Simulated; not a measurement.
# What PBE and CCSD(T) cost for H2S3O

H2S3O has 6 atoms, and is taken here as neutral and with spin multiplicity 1. A run at the CCSD(T)/def2-TZVPP level (185 basis functions) took 44 s, on 2 threads of an Arm Neoverse V2. Every run below took under a minute.

Neighbour distances: S–S 2.03 to 2.13 Å, S–O 1.47 Å, S–H 1.35 to 1.38 Å. Single points, run with an electronic-structure code. Settings: def2-TZVPP (185 functions). Each run used 2 threads of an Arm Neoverse V2.
- PBE-D4: 1.8 s; energy −1270.47927 hartree
- r²SCAN-D4: 3.8 s; energy −1270.93663 hartree
- B3LYP-D4: 2.5 s; energy −1271.10761 hartree
- PBE0-D4: 2.7 s; energy −1270.55901 hartree, HOMO–LUMO gap 5.82 eV
- ωB97M-V: 7.5 s; energy −1270.95771 hartree
- CCSD(T) (16 frozen orbitals): 44 s; energy −1269.49220 hartree, correlation energy −0.85483 hartree

With matching settings and hardware, r²SCAN-D4 took about 2.1 times as long as PBE-D4, ωB97M-V about 4.2 times and CCSD(T) about 24 times.

The CCSD(T) run was launched with `dft run in.yaml --threads 2 --pin off --events-out ev --progress --plain --max-ram 4352MiB`.

Each time is the wall time of a single run on a shared host, where other jobs can slow it. The times of the program are those of a development build of December 2026. Unless noted, its times include a search for a lower state from other starts. The results hold for the settings shown, and need not be converged.
